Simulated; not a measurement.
GeNH5O at 2 levels of theory: results, times and hardware

GeNH5O has 8 atoms, and is taken here with a charge of +1 and with spin multiplicity 2. A run at the B97/aug-cc-pVDZ level (127 basis functions) needed 15 s, on 2 threads of an Arm Neoverse V1.

Neighbour distances include: Ge–O 1.78 Å, Ge–N 1.82 Å, Ge–H 1.54 to 1.55 Å, O–H 0.96 Å. Single point with forces, computed with an electronic-structure code. Settings: STO-3G (33 functions); unrestricted; density fitting. r²SCANh took 5.0 s on 2 threads of an Arm Neoverse V1. Result: energy −2184.04903 hartree.

Another geometry was used too. Neighbour distances include: Ge–O 1.82 Å, Ge–N 1.89 Å, Ge–H 1.50 to 1.52 Å, O–H 1.00 Å. The geometry need not be a minimum. Single point, run with an electronic-structure code. Settings: aug-cc-pVDZ (127 functions); unrestricted. B97 took 15 s on 2 threads of an Arm Neoverse V1. Result: energy −2209.48969 hartree.

The B97/aug-cc-pVDZ run was launched with:
    dft run in.yaml --threads 2 --pin off --events-out ev --progress --plain --max-ram 4352MiB

Each time is the wall time of a single run on a shared host, where other jobs can slow it. The times of the program are those of a development build of December 2026. Unless noted, its times include a search for a lower state from other starts. The results hold for the settings shown, and need not be converged.
